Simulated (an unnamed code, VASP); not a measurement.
# CuTlO2 at 4 levels of theory: results, times and hardware

The system is a crystal of composition CuTlO2. A run at the B3LYP level (4 atoms, 2×2×2 k mesh) finished in 7.0 min in VASP, with 1 MPI rank on an Intel Xeon (Emerald Rapids).

Cell: 4 atoms, space group R-3m, edges of 6.252 Å, angles of 32.9°, 16.00 Å³ per atom. Single points with forces and stress, run with VASP 6.6.1. Settings: no spin polarisation.

| Method | Basis | k mesh | Gap (eV) | Pressure (GPa) | Largest force (eV/Å) | Wall time | Hardware | Notes |
| --- | --- | --- | --- | --- | --- | --- | --- | --- |
| LDA | PAW (Cu, O, Tl_d), 600 eV | 18×18×18 | none | −8.2 | 0.271 | 38 min | 1 MPI rank, AMD EPYC (Zen 5) |  |
| PBE | PAW (Cu, O, Tl_d), 600 eV | 9×9×9 | none | 0.3 | 0.057 | 7.7 min | 1 MPI rank, AMD EPYC 7R13 (Zen 3) |  |
| r²SCAN | PAW (Cu, O, Tl_d), 520 eV | 6×6×6 | none | −4.0 | 0.071 | 15 min | 1 MPI rank, Intel Xeon Platinum 8375C (Ice Lake) | also fields on a grid |
| B3LYP | PAW (Cu, O, Tl_d), 520 eV | 2×2×2 | none | 2.4 | 0.125 | 7.0 min | 1 MPI rank, Intel Xeon (Emerald Rapids) | also fields on a grid |

No ratio to PBE is drawn for r²SCAN or B3LYP, since the runs differ in hardware and settings. The times of r²SCAN and B3LYP include a first step with PBE, which took 2.8 min and 25 s.

The starting cell is the same as above. Relaxations of cell and atoms, computed with the unnamed code.

| Method | Basis | k mesh | Relaxed volume (Å³/atom) | Gap (eV) | Hardware | Notes |
| --- | --- | --- | --- | --- | --- | --- |
| PBE | PAW, 420 eV | 18×18×18 | 16.09 | none | 1 thread, Arm Neoverse V1 | no spin polarisation |
| r²SCAN | PAW, 500 eV | 6×6×6 | 15.27 | none | 1 thread, virtual AMD Turin (Zen 5) | spin-polarised; also populations |

Each step of the B3LYP run was launched with `mpirun -np 1 vasp_std > vasp.out`.

Times are wall-clock times, each measured once on a shared host, where other jobs can slow it. The unnamed code was a development build of December 2026. The 2×2×2 mesh is coarse, and a denser one would cost more. Some runs may not have reached the lowest state. The results hold for the settings shown, and need not be converged.
